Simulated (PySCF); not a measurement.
# How long does CCSD(T) take for AlBH2O3Cl2?

AlBH2O3Cl2 has 9 atoms, and is taken here as neutral and with spin multiplicity 1. A run at the CCSD(T)/def2-SVP level (120 basis functions) took 58 s in PySCF, on 2 threads of an AMD EPYC 9R14 (Zen 4). Every run below took under five minutes.

Neighbour distances: B–Cl 1.76 to 1.78 Å, Al–O 1.68 to 1.71 Å, B–O 1.32 Å, O–H 0.96 Å. Single points, computed with PySCF 2.14.0. Settings: density fitting. Each run used 2 threads of an AMD EPYC 9R14 (Zen 4).

| Method | Basis | Energy (hartree) | Correlation energy (hartree) | HOMO–LUMO gap (eV) | Dipole (D) | Wall time | Notes |
| --- | --- | --- | --- | --- | --- | --- | --- |
| PBE-D4 | def2-TZVPP (278 functions) | −1414.24675 | – | 5.73 | 0.81 | 17 s |  |
| SVWN5 | def2-TZVPP (278 functions) | −1409.15882 | – | 5.65 | 0.79 | 14 s |  |
| r²SCAN-D4 | def2-TZVPP (278 functions) | −1414.82585 | – | 6.60 | 0.81 | 27 s |  |
| B3LYP-D4 | def2-TZVPP (278 functions) | −1415.09815 | – | 7.45 | 0.78 | 13 s |  |
| PBE0-D4 | def2-TZVPP (278 functions) | −1414.34473 | – | 8.07 | 0.79 | 13 s |  |
| ωB97M-V | def2-TZVPP (278 functions) | −1414.90852 | – | 11.90 | 0.78 | 70 s |  |
| PBE-QIDH | def2-TZVPP (278 functions) | −1414.05606 | – | – | – | 12 s | 19 frozen orbitals |
| MP2 | def2-TZVPP (278 functions) | −1413.09098 | −1.25215 | – | – | 4.2 s | 19 frozen orbitals |
| CCSD(T) | def2-SVP (120 functions) | −1412.13570 | −1.01364 | – | – | 58 s | 19 frozen orbitals |

At the same numerical settings on the same kind of machine, ωB97M-V/def2-TZVPP took about 4.1 times as long as PBE-D4/def2-TZVPP, PBE-QIDH/def2-TZVPP about 0.72 times and MP2/def2-TZVPP about 0.25 times. A ratio under one can come from fewer iterations or a quieter host. No ratio to PBE-D4/def2-TZVPP is drawn for CCSD(T)/def2-SVP, since the runs differ in settings.

The CCSD(T)/def2-SVP run was launched with `python input.py`.

Each time is the wall time of a single run on a host shared with other jobs, which makes it rough. Results belong to these settings; their convergence is not shown here.
